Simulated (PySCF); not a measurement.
# The cost of calculations on BiCl3

BiCl3 has 4 atoms, and is taken here with a charge of +2 and with spin multiplicity 1. A run at the PBE0 level (80 basis functions) needed 2.1 s in PySCF, on 2 threads of an Arm Neoverse V2, building on an earlier run. Every run below took under ten seconds.

Neighbour distances: Bi–Cl 2.39 Å. Single points with forces, computed with PySCF 2.14.0. Settings: Bi def2-SVP with ECP60, Cl def2-SVP (80 functions); density fitting; started from an earlier run. Hardware for each run: 2 threads of an Arm Neoverse V2.

| Method | Energy (hartree) | HOMO–LUMO gap (eV) | Wall time |
| --- | --- | --- | --- |
| M06-L | −1594.08909 | 1.05 | 3.1 s |
| r²SCAN | −1593.95571 | 1.16 | 3.0 s |
| CAM-B3LYP | −1593.93234 | 5.28 | 3.1 s |
| PBE0 | −1593.48396 | 2.96 | 2.1 s |

No ratio to M06-L is drawn for CAM-B3LYP or PBE0, because of a start from an earlier run.

Another geometry was used too. Neighbour distances: Bi–Cl 2.40 Å. Single points with forces, computed with PySCF 2.14.0. Settings: Bi def2-SVP with ECP60, Cl def2-SVP (80 functions); density fitting; started from an earlier run. Each run used 2 threads of an Arm Neoverse V1.

| Method | Energy (hartree) | HOMO–LUMO gap (eV) | Wall time |
| --- | --- | --- | --- |
| PBE | −1593.42719 | 0.82 | 2.4 s |
| HF | −1590.76625 | 9.62 | 1.4 s |

No ratio is drawn from the two times, because of a start from an earlier run.

The PBE0 run was launched with `OMP_NUM_THREADS=2 python run.py`.

Each time is the wall time of a single run on a shared host, where other jobs can slow it. The results hold for the settings shown, and need not be converged.
